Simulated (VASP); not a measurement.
# How long does r²SCAN take for CsTeO3?

The system is a crystal of composition CsTeO3. A run at the r²SCAN level (5 atoms, 7×7×7 k mesh) took 4.3 min in VASP, with 1 MPI rank on an Intel Xeon Platinum 8259CL (Cascade Lake).

Starting cell: 5 atoms, space group Pm-3m, edges of 4.420 Å, angles of 90°, 17.27 Å³ per atom. Relaxation of cell and atoms, computed with VASP 6.6.1. Settings: plane waves to 600 eV with PAW (Cs_sv, O, Te); a 5×5×5 k mesh; no spin polarisation. PBEsol took 31 s with 1 MPI rank on an Intel Xeon 6975P-C (Granite Rapids). Result: relaxed volume 14.82 Å³/atom, no gap.

Another cell: 5 atoms, space group Pm-3m, edges of 4.722 Å, angles of 90°, 21.06 Å³ per atom. Single point, computed with VASP 6.6.1. Settings: plane waves to 660 eV with PAW (Cs_sv, O, Te); a 7×7×7 k mesh; no spin polarisation. r²SCAN took 4.3 min with 1 MPI rank on an Intel Xeon Platinum 8259CL (Cascade Lake). Result: no gap, pressure −16.8 GPa.

The time of r²SCAN includes a first step with PBE, which took 92 s.

Each step of the r²SCAN run was launched with `mpirun -np 1 vasp_std > vasp.out`.

Each time is the wall time of a single run on a shared host, where other jobs can slow it. Results belong to these settings; their convergence is not shown here.
